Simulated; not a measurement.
# Timings for SiS2: PBE, CCSD(T) and more

SiS2 has 3 atoms, and is taken here with a charge of −1 and with spin multiplicity 2. A run at the CCSD(T)/def2-TZVPPD level (150 basis functions) needed 10 s, on 4 threads of an Arm Neoverse V1, building on an earlier run.

Neighbour distances: S–S 2.12 Å, Si–S 2.25 Å. Single points, computed with an electronic-structure code. Settings: unrestricted; no search from other starts; started from an earlier run. Hardware for each run: 4 threads of an Arm Neoverse V1.

| Method | Basis | Energy (hartree) | Correlation energy (hartree) | Wall time | Notes |
| --- | --- | --- | --- | --- | --- |
| PBE-D4 | def2-TZVPD (135 functions) | −1085.49346 | – | 1.6 s | also forces |
| r²SCAN-D4 | def2-TZVPD (135 functions) | −1085.88869 | – | 3.4 s |  |
| PBE0-D4 | def2-TZVPD (135 functions) | −1085.57508 | – | 2.0 s |  |
| r²SCAN0-D4 | def2-TZVPD (135 functions) | −1085.87385 | – | 4.0 s |  |
| ωB97M-V | def2-TZVPD (135 functions) | −1085.90796 | – | 6.0 s |  |
| CCSD(T) | def2-TZVPPD (150 functions) | −1084.57091 | −0.50831 | 10 s | 15 frozen orbitals |

No ratio to PBE-D4/def2-TZVPD is drawn for the higher levels, since the runs differ in settings. The highest filled level lies above zero in at least one run, where the extra charge is then held only by the finite basis.

The CCSD(T)/def2-TZVPPD run was launched with `dft run in.yaml --threads 4 --pin off --events-out ev --progress --plain --max-ram 3916MiB`.

Times are wall-clock times, each measured once on a shared host, where other jobs can slow it. The times of the program are those of a development build of December 2026. The results hold for the settings shown, and need not be converged.
